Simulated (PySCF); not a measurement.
# How long does PBE0 take for C4H10BOSi2?

C4H10BOSi2 (SMILES CB(C)C#C[SiH-]O[SiH3]) has 18 atoms, and is taken here with a charge of −1 and with spin multiplicity 1. An NMR calculation at the PBE0/def2-SVP level (170 basis functions) took 20 s in PySCF, on 1 thread of an Arm Neoverse V2. Every run below took under a minute.

Neighbour distances include: Si–O 1.57 to 1.72 Å, Si–C 1.81 Å, C–C 1.24 Å, B–C 1.46 to 1.61 Å. NMR calculations, computed with PySCF 2.14.0 (with in-house routines). Settings: density fitting. Hardware for each run: 1 thread of an Arm Neoverse V2.
- BP86 (pcSseg-1, 200 functions): 36 s; mean C shielding 87.0 ppm, mean H shielding 29.25 ppm, HOMO–LUMO gap 1.86 eV
- PBE0 (def2-SVP, 170 functions): 20 s; mean C shielding 106.9 ppm, mean H shielding 29.50 ppm, HOMO–LUMO gap 3.24 eV

No cost ratio is given, since the runs differ in settings.

Times are wall-clock times, each measured once on a host shared with other jobs, which makes it rough. Results belong to these settings; their convergence is not shown here.
